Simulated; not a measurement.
# How long does HSE06 take for B62GeN64?

The system is a supercell of composition B62GeN64. A run at the HSE06 level (127 atoms, 1×1×1 shifted k mesh) needed 22 s, on one NVIDIA H100 GPU and 4 threads of an AMD EPYC 7R13 (Zen 3), building on an earlier run.

Cell: 127 atoms, edges of 9.953, 9.953 and 12.991 Å, angles of 90°, 90° and 120°, 8.78 Å³ per atom. Single points with forces, computed with an electronic-structure code. Settings: no spin polarisation. Each run used one NVIDIA H100 GPU and 4 threads of an AMD EPYC 7R13 (Zen 3).
- PBE (plane waves to 420 eV with PAW (an earlier set); 2×2×2 shifted mesh; started from an earlier run; also populations and analysis of states): 11 s; gap 1.92 eV, largest force 0.148 eV/Å
- r²SCAN (plane waves to 500 eV with PAW (an earlier set); 1×1×1 shifted mesh): 4.7 s; gap 2.19 eV, largest force 0.511 eV/Å
- HSE06 (plane waves to 420 eV with PAW (an earlier set); 1×1×1 shifted mesh; started from an earlier run; also populations and analysis of states): 22 s; gap 3.10 eV, largest force 0.512 eV/Å

No ratio to PBE is drawn for r²SCAN or HSE06, since the runs differ in settings.

Times are wall-clock times, each measured once on a shared host, where other jobs can slow it. Other jobs may have used the GPU too. The program was a development build of December 2026, and later builds may differ in speed. Gaps lie between the cell's highest filled and lowest empty level on the k mesh. The 1×1×1 mesh is coarse, and a denser one would cost more. The results hold for the settings shown, and need not be converged.
